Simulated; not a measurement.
# What PBE and r²SCAN cost for Pt2CuIn

The system is a crystal of composition Pt2CuIn. A relaxation of cell and atoms at the r²SCAN level (4 atoms, 12×12×12 k mesh) took 7.3 min, on 1 thread of an Arm Neoverse V1. Every run below took under ten minutes.

Starting cell: 4 atoms, space group P4/mmm, edges of 4.054, 4.054 and 3.858 Å, angles of 90°, 15.85 Å³ per atom. Relaxations of cell and atoms, run with an electronic-structure code. Settings: a 12×12×12 k mesh; no spin polarisation.
- PBE (plane waves to 420 eV with PAW): 1.7 min on 1 thread of an Intel Xeon Platinum 8488C (Sapphire Rapids); relaxed volume 15.87 Å³/atom, no gap
- r²SCAN (plane waves to 500 eV with PAW): 7.3 min on 1 thread of an Arm Neoverse V1; relaxed volume 15.41 Å³/atom, no gap

No cost ratio is given, since the runs differ in hardware and settings.

The r²SCAN run was launched with `dft run input.yaml --threads 1 --pin off --max-ram 2560MiB --backend cpu --events-out ev --progress --plain --runs-dir out`.

Each time is the wall time of a single run on a shared host, where other jobs can slow it. The times of the program are those of a development build of December 2026. Results belong to these settings; their convergence is not shown here.
